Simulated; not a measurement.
How long does CCSD(T) take for C2H7NSSi?

C2H7NSSi (SMILES [SiH3]N1CSC1) has 12 atoms, and is taken here as neutral and with spin multiplicity 1. A run at the CCSD(T)/def2-TZVPP level (275 basis functions) needed 2.8 min, on 4 threads of an Arm Neoverse V2. Every run below took under five minutes.

Neighbour distances include: C–S 1.83 Å, Si–N 1.72 Å, C–N 1.45 Å, Si–H 1.49 Å. Single points, run with an electronic-structure code. Each run used 4 threads of an Arm Neoverse V2.

Method     Basis                       Energy (hartree)  Correlation energy (hartree)  HOMO–LUMO gap (eV)  Dipole (D)  Wall time  Notes
PBE-D4     def2-TZVPP (275 functions)  −822.41474        –                             3.73                0.76        2.6 s      also forces
r²SCAN-D4  def2-TZVPP (275 functions)  −822.76903        –                             4.17                0.84        5.5 s      also forces
B3LYP-D4   def2-TZVPP (275 functions)  −822.96331        –                             5.54                0.78        5.5 s      also forces
PBE0-D4    def2-TZVPP (275 functions)  −822.49128        –                             6.00                –           3.2 s
ωB97X-V    def2-TZVPP (275 functions)  −822.76172        –                             10.57               –           8.5 s
B2PLYP     def2-TZVPP (275 functions)  −822.53570        –                             –                   –           6.0 s      13 frozen orbitals
MP2        def2-QZVPP (521 functions)  −821.69699        −0.90072                      –                   –           24 s       13 frozen orbitals
CCSD(T)    def2-TZVPP (275 functions)  −821.70286        −0.93347                      –                   –           2.8 min    13 frozen orbitals

On like hardware and at like settings, r²SCAN-D4/def2-TZVPP took about 2.2 times as long as PBE-D4/def2-TZVPP, and B3LYP-D4/def2-TZVPP about 2.2 times. No ratio to PBE-D4/def2-TZVPP is drawn for the other higher levels, since the runs differ in settings.

The CCSD(T)/def2-TZVPP run was launched with:
    dft run in.yaml --threads 4 --pin off --events-out ev --progress --plain --max-ram 10444MiB

Times are wall-clock times, each measured once on a shared host, where other jobs can slow it. The times of the program are those of a development build of December 2026. Unless noted, its times include a search for a lower state from other starts. Results belong to these settings; their convergence is not shown here.
